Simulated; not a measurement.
# The cost of calculations on C7H18FHfNO

C7H18FHfNO has 29 atoms, and is taken here as neutral and with spin multiplicity 1. A run at the CCSD(T)/def2-TZVPP level (618 basis functions) finished in 1.9 min, on one NVIDIA H100 GPU and 6 threads of an AMD EPYC 7R13 (Zen 3). Every run below took under five minutes.

Neighbour distances include: Hf–F 1.92 Å, Hf–O 1.93 Å, Hf–N 2.03 Å, Hf–C 2.24 to 3.07 Å. Single points, computed with an electronic-structure code. Settings: core potential. Each one ran with one NVIDIA H100 GPU and 6 threads of an AMD EPYC 7R13 (Zen 3).

| Method | Basis | Energy (hartree) | Correlation energy (hartree) | HOMO–LUMO gap (eV) | Dipole (D) | Wall time | Notes |
| --- | --- | --- | --- | --- | --- | --- | --- |
| LDA | def2-TZVPP (618 functions) | −551.46239 | – | 4.44 | – | 11 s |  |
| BLYP-D4 | def2-TZVPP (618 functions) | −555.64683 | – | 4.45 | – | 8.6 s |  |
| B97M-V | def2-TZVPP (618 functions) | −555.77961 | – | 4.89 | – | 13 s |  |
| r²SCAN-D4 | def2-TZVPP (618 functions) | −555.57596 | – | 5.07 | 2.05 | 11 s | also forces |
| HSE06-D4 | def2-TZVPP (618 functions) | −555.21744 | – | 5.76 | – | 18 s |  |
| PBE0-D4 | def2-TZVPP (618 functions) | −555.24838 | – | 6.50 | – | 12 s |  |
| r²SCAN0-D4 | def2-TZVPP (618 functions) | −555.47723 | – | 6.95 | – | 8.5 s |  |
| PBE-QIDH | def2-TZVPP (618 functions) | −555.08868 | – | – | – | 12 s | 10 frozen orbitals |
| MP2 | def2-SVPD (385 functions) | −553.52166 | −1.91573 | – | – | 6.0 s | 10 frozen orbitals |
| RPA@PBE | def2-TZVPP (618 functions) | −555.69150 | −3.64965 | – | – | 3.5 min | 10 frozen orbitals |
| CCSD(T) | def2-TZVPP (618 functions) | −554.62621 | −2.44948 | – | – | 1.9 min | 10 frozen orbitals |

No ratio to LDA/def2-TZVPP is drawn for the higher levels, because of different settings or a GPU on a shared host. A busy host probably lengthened several of these runs.

The CCSD(T)/def2-TZVPP run was launched with `dft run in.yaml --threads 6 --pin off --events-out ev --progress --plain --max-ram 174080MiB --backend cuda --devices 0, --max-vram 75GiB`.

Each time is the wall time of a single run on a host shared with other jobs, which makes it rough. The program was a development build of December 2026, and later builds may differ in speed. Unless noted, its times include a search for a lower state from other starts. The results hold for the settings shown, and need not be converged.
